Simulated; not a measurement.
# Timings for Ga2O3: PBE and r²SCAN

The system is a crystal of composition Ga2O3. A run at the r²SCAN level (5 atoms, 10×10×10 k mesh) took 3.8 min, on 1 thread of an Intel Xeon Platinum 8488C (Sapphire Rapids). Every run below took under five minutes.

Cell: 5 atoms, space group Imm2, edges of 5.757 Å, angles of 148.1°, 59.4° and 131.3°, 15.02 Å³ per atom. Single points with forces and stress, run with an electronic-structure code. Settings: no spin polarisation.
- PBE (plane waves to 420 eV with PAW; 6×6×6 mesh): 9.7 s on 1 thread of an Intel Xeon Platinum 8259CL (Cascade Lake); gap 1.62 eV, pressure 0.0 GPa, largest force 0.002 eV/Å
- r²SCAN (plane waves to 500 eV with PAW; 10×10×10 mesh; also bands on a path, DOS, Bader charges, populations and fields on a grid): 3.8 min on 1 thread of an Intel Xeon Platinum 8488C (Sapphire Rapids); gap 2.13 eV, pressure −5.3 GPa, largest force 0.393 eV/Å

No ratio is drawn from the two times, since the runs differ in hardware and settings.

The r²SCAN run was launched with `dft run input.yaml --threads 1 --pin off --max-ram 2560MiB --backend cpu --events-out ev --progress --plain --runs-dir out`.

Times are wall-clock times, each measured once on a shared host, where other jobs can slow it. The program was a development build of December 2026, and later builds may differ in speed. Gaps are read on the k mesh, which can miss the band edges. Results belong to these settings; their convergence is not shown here.
